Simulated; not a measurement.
# Timings for C3H2KNa: HF and r²SCAN

C3H2KNa has 7 atoms, and is taken here as neutral and with spin multiplicity 1. A run at the r²SCAN-D4/def2-SVP level (91 basis functions) needed 2.0 s, on 1 thread of an Intel Xeon 6975P-C (Granite Rapids). Every run below took under ten seconds.

Neighbour distances include: K–Na 3.23 Å, K–C 2.85 to 3.48 Å, Na–C 2.34 to 2.92 Å, C–C 1.26 to 1.36 Å. Single points, run with an electronic-structure code. Each one ran with 1 thread of an Intel Xeon 6975P-C (Granite Rapids).
- r²SCAN-D4 (def2-SVP, 91 functions; no search from other starts): 2.0 s; energy −877.25917 hartree
- HF (STO-3G, 39 functions): 0.22 s; energy −866.09670 hartree

No ratio is drawn from the two times, since the runs differ in settings.

The r²SCAN-D4/def2-SVP run was launched with `dft run input.yaml --threads 1 --pin off --max-ram 2610MiB --events-out events.jsonl --progress --plain --runs-dir runs`.

Times are wall-clock times, each measured once on a shared host, where other jobs can slow it. The program was a development build of December 2026, and later builds may differ in speed. Unless noted, its times include a search for a lower state from other starts. Results belong to these settings; their convergence is not shown here.
